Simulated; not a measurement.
# The cost of calculations on C2H3AlO

C2H3AlO (SMILES [CH]=[CH][Al+][OH]) has 7 atoms, and is taken here with a charge of +1 and with spin multiplicity 2. A run at the r²SCAN-D4/def2-SVP level (75 basis functions) finished in 4.2 s, on 1 thread of an Arm Neoverse V2. Every run below took under ten seconds.

Neighbour distances include: Al–O 1.62 Å, Al–C 2.26 Å, C–C 1.23 Å, O–H 0.96 Å. Single points, run with an electronic-structure code. Settings: unrestricted. Each run used 1 thread of an Arm Neoverse V2.
- r²SCAN-D4 (def2-SVP, 75 functions; no search from other starts): 4.2 s; energy −395.02303 hartree
- HF (STO-3G, 27 functions): 0.20 s; energy −389.13649 hartree

No cost ratio is given, since the runs differ in settings. ⟨S²⟩ of the unrestricted determinant reaches 1.12, against 0.75 for a pure spin state.

The r²SCAN-D4/def2-SVP run was launched with `dft run input.yaml --threads 1 --pin off --max-ram 2610MiB --events-out events.jsonl --progress --plain --runs-dir runs`.

Each time is the wall time of a single run on a host shared with other jobs, which makes it rough. The times of the program are those of a development build of December 2026. Unless noted, its times include a search for a lower state from other starts. Results belong to these settings; their convergence is not shown here.
